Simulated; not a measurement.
# The cost of calculations on C2H4Al

C2H4Al (SMILES C[CH][Al]) has 7 atoms, and is taken here as neutral and with spin multiplicity 2. A run at the CCSD(T)/def2-SVP level (66 basis functions) finished in 15 s, on 1 thread of an Intel Xeon at 2.5 GHz (Skylake/Cascade Lake). Every run below took under a minute.

Neighbour distances: Al–C 1.98 Å, C–C 1.50 Å, C–H 1.10 to 1.11 Å. Single points, computed with an electronic-structure code. Settings: unrestricted. Each run used 1 thread of an Intel Xeon at 2.5 GHz (Skylake/Cascade Lake).

| Method | Basis | Energy (hartree) | Correlation energy (hartree) | Wall time | Notes |
| --- | --- | --- | --- | --- | --- |
| MP2 | def2-TZVPP (160 functions) | −320.31766 | −0.36923 | 51 s | 7 frozen orbitals |
| CCSD(T) | def2-SVP (66 functions) | −320.13669 | −0.35762 | 15 s | 7 frozen orbitals |

No cost ratio is given, since the runs differ in settings.

Another geometry was used too. Neighbour distances: Al–C 1.92 Å, C–C 1.51 Å, C–H 1.09 to 1.11 Å. Single point, computed with an electronic-structure code. Settings: def2-SVP (66 functions); unrestricted; no search from other starts. r²SCAN-D4 took 6.9 s on 1 thread of an Intel Xeon at 2.5 GHz (Skylake/Cascade Lake). Result: energy −320.73835 hartree.

The CCSD(T)/def2-SVP run was launched with `dft run input.yaml --threads 1 --pin off --max-ram 2610MiB --events-out events.jsonl --progress --plain --runs-dir runs`.

Each time is the wall time of a single run on a host shared with other jobs, which makes it rough. The times of the program are those of a development build of December 2026. Unless noted, its times include a search for a lower state from other starts. Results belong to these settings; their convergence is not shown here.
